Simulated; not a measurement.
How long does PBE0 take for AlSiH5OCl2?

AlSiH5OCl2 has 10 atoms, and is taken here as neutral and with spin multiplicity 1. A geometry optimisation at the PBE0-D4/def2-SVP level (111 basis functions) needed 64 s, on 2 threads of an Arm Neoverse V1. Every run below took under five minutes.

Neighbour distances at the start: Al–Cl 2.10 Å, Al–Si 2.35 Å, Si–H 1.50 Å, O–H 0.97 to 0.98 Å. No bond of normal length joins AlSiH3Cl2 and H2O, which come within 2.10 Å. Geometry optimisation, computed with an electronic-structure code. Settings: def2-SVP (111 functions). PBE0-D4 took 64 s on 2 threads of an Arm Neoverse V1. Result: energy −1529.59758 hartree, dipole 5.43 D.

Neighbour distances at the start: Al–Cl 2.10 Å, Al–Si 2.35 Å, Si–H 1.49 to 1.50 Å, O–H 0.97 to 0.98 Å. No bond of normal length joins AlSiH3Cl2 and H2O, which come within 2.10 Å. Geometry optimisation, computed with an electronic-structure code. Settings: def2-SVP (111 functions). CAM-B3LYP took 49 s on 4 threads of an Arm Neoverse V2. Result: energy −1530.21568 hartree, dipole 4.51 D.

The PBE0-D4 run was launched with:
    dft run input.yaml --threads 2 --pin off --max-ram 3072MiB --backend cpu --events-out ev --progress --plain --runs-dir out

Each time is the wall time of a single run on a shared host, where other jobs can slow it. The program was a development build of December 2026, and later builds may differ in speed. Unless noted, its times include a search for a lower state from other starts. The results hold for the settings shown, and need not be converged.
